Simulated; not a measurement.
# The cost of calculations on CHLiN

CHLiN has 4 atoms, and is taken here as neutral and with spin multiplicity 2. A geometry optimisation at the PBE0-D4/def2-TZVP level (82 basis functions) finished in 8.5 s, on 2 threads of an AMD EPYC 7B13 (Zen 3). Every run below took under ten seconds.

Neighbour distances at the start: C–N 1.18 Å, Li–N 1.81 Å, Li–H 1.88 Å. Geometry optimisation, computed with an electronic-structure code. Settings: def2-TZVP (82 functions); unrestricted. PBE0-D4 took 8.5 s on 2 threads of an AMD EPYC 7B13 (Zen 3). Result: energy −100.78345 hartree, dipole 9.16 D.

Neighbour distances at the start: C–N 1.21 Å, Li–N 1.74 Å, Li–H 1.59 Å. Geometry optimisation, computed with an electronic-structure code. Settings: def2-SVP (42 functions); unrestricted. PBE-D4 took 7.5 s on 2 threads of an AMD EPYC 7B13 (Zen 3). Result: energy −100.66667 hartree, dipole 4.47 D.

The PBE0-D4/def2-TZVP run was launched with `dft run in.yaml --threads 2 --pin off --events-out ev --progress --plain --max-ram 4352MiB`.

Each time is the wall time of a single run on a host shared with other jobs, which makes it rough. The program was a development build of December 2026, and later builds may differ in speed. Unless noted, its times include a search for a lower state from other starts. The results hold for the settings shown, and need not be converged.
